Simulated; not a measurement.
How long does r²SCAN take for SiN?

The system is a crystal of composition SiN. A run at the r²SCAN level (8 atoms, 6×4×10 k mesh) needed 66 s, on 1 thread of an AMD EPYC (Zen 3). Every run below took under five minutes.

Cell: 8 atoms, space group Pnnm, edges of 4.830, 7.274 and 2.904 Å, angles of 90°, 12.75 Å³ per atom. Single points, computed with an electronic-structure code. Settings: a 6×4×10 k mesh; no spin polarisation. Each run used 1 thread of an AMD EPYC (Zen 3).

Method  Basis        Gap (eV)  Pressure (GPa)  Largest force (eV/Å)  Wall time  Notes
PBE     PAW, 420 eV  1.61      –               –                     31 s       started from an earlier run; also analysis of states
r²SCAN  PAW, 500 eV  2.01      −4.3            0.222                 66 s       also forces and stress

No cost ratio is given, since the runs differ in settings.

The r²SCAN run was launched with:
    dft run input.yaml --threads 1 --pin off --max-ram 2560MiB --backend cpu --events-out ev --progress --plain --runs-dir out

Each time is the wall time of a single run on a shared host, where other jobs can slow it. The program was a development build of December 2026, and later builds may differ in speed. Gaps are read on the k mesh, which can miss the band edges. Results belong to these settings; their convergence is not shown here.
